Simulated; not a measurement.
# CS2Si: results and run times by method

CS2Si (SMILES S=C=[Si]=S) has 4 atoms, and is taken here as neutral and with spin multiplicity 3, which need not be its ground state. A run at the CCSD(T)/def2-TZVPP level (157 basis functions) took 3.0 min, on 1 thread of an Arm Neoverse V2. Every run below took under five minutes.

Neighbour distances: Si–S 1.99 Å, C–S 1.57 Å, Si–C 1.76 Å. Single point, computed with an electronic-structure code. Settings: def2-TZVPP (157 functions); unrestricted. CCSD(T) (16 frozen orbitals) took 3.0 min on 1 thread of an Arm Neoverse V2. Result: energy −1122.47267 hartree, correlation energy −0.63376 hartree.

⟨S²⟩ of the unrestricted determinant reaches 2.17, against 2.00 for a pure spin state.

Another geometry was used too. Neighbour distances: Si–S 1.99 Å, C–S 1.59 Å, Si–C 1.82 Å. Single point, computed with an electronic-structure code. Settings: def2-SVP (68 functions); unrestricted; no search from other starts. r²SCAN-D4 took 3.9 s on 1 thread of an Arm Neoverse V2. Result: energy −1123.43984 hartree.

The CCSD(T)/def2-TZVPP run was launched with `dft run input.yaml --threads 1 --pin off --max-ram 2610MiB --events-out events.jsonl --progress --plain --runs-dir runs`.

Times are wall-clock times, each measured once on a host shared with other jobs, which makes it rough. The times of the program are those of a development build of December 2026. Unless noted, its times include a search for a lower state from other starts. The results hold for the settings shown, and need not be converged.
